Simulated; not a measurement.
# CH6CdOSi at 2 levels of theory: results, times and hardware

CH6CdOSi has 10 atoms, and is taken here as neutral and with spin multiplicity 1. A run at the r²SCAN-D4/def2-SVP level (107 basis functions) needed 6.6 s, on 2 threads of an AMD EPYC (Zen 3). Every run below took under ten seconds.

Neighbour distances include: Cd–O 2.54 Å, Si–O 1.51 Å, Si–C 1.89 Å, Cd–H 1.67 Å. Single points, run with an electronic-structure code. Each one ran with 2 threads of an AMD EPYC (Zen 3).

| Method | Basis | Energy (hartree) | Wall time | Notes |
| --- | --- | --- | --- | --- |
| r²SCAN-D4 | def2-SVP (107 functions) | −573.91447 | 6.6 s | no search from other starts; core potential |
| HF | STO-3G (52 functions) | −5811.85558 | 2.8 s |  |

No cost ratio is given, since the runs differ in settings.

The r²SCAN-D4/def2-SVP run was launched with `dft run input.yaml --threads 2 --pin off --max-ram 4350MiB --events-out events.jsonl --progress --plain --runs-dir runs`.

Each time is the wall time of a single run on a host shared with other jobs, which makes it rough. The program was a development build of December 2026, and later builds may differ in speed. Unless noted, its times include a search for a lower state from other starts. Results belong to these settings; their convergence is not shown here.
